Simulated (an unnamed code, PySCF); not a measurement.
# C4H11BSi2: results and run times by method

C4H11BSi2 (SMILES B[SiH2]C#C[SiH2]CC) has 18 atoms, and is taken here as neutral and with spin multiplicity 1. A run at the CCSD(T)/def2-SVP level (161 basis functions) needed 37 s in the unnamed code, on 4 threads of an Arm Neoverse V1.

Neighbour distances include: Si–C 1.84 to 1.88 Å, B–Si 2.01 Å, C–C 1.23 to 1.53 Å, Si–H 1.49 to 1.50 Å. Single points, run with the unnamed code. Each one ran with 4 threads of an Arm Neoverse V1.
- MP2 (def2-TZVPP, 393 functions; 15 frozen orbitals): 15 s; energy −761.44379 hartree, correlation energy −0.99304 hartree
- CCSD(T) (def2-SVP, 161 functions; 15 frozen orbitals): 37 s; energy −760.97701 hartree, correlation energy −0.93261 hartree

No cost ratio is given, since the runs differ in settings.

Another geometry was used too. Neighbour distances include: Si–C 1.85 to 1.91 Å, B–Si 1.96 Å, C–C 1.21 to 1.52 Å, Si–H 1.47 to 1.48 Å. NMR calculation with field gradients, a triplet excitation and fields on a grid, computed with PySCF 2.14.0 (with in-house routines). Settings: pcSseg-1 (188 functions); density fitting; PBE0. Result: mean C shielding 123.4 ppm, mean H shielding 27.59 ppm, HOMO–LUMO gap 4.95 eV.

Neighbour distances include: Si–C 1.85 to 1.91 Å, B–Si 1.96 Å, C–C 1.21 to 1.52 Å, Si–H 1.47 to 1.48 Å. Single point, computed with the unnamed code. Settings: def2-SVP (161 functions); no search from other starts. r²SCAN-D4 took 2.4 s on 4 threads of an Arm Neoverse V1. Result: energy −762.29785 hartree.

The CCSD(T)/def2-SVP run was launched with `dft run input.yaml --threads 4 --pin off --max-ram 7830MiB --events-out events.jsonl --progress --plain --runs-dir runs`.

Times are wall-clock times, each measured once on a host shared with other jobs, which makes it rough. The unnamed code was a development build of December 2026, and later builds may differ in speed. Unless noted, its times include a search for a lower state from other starts. Results belong to these settings; their convergence is not shown here.
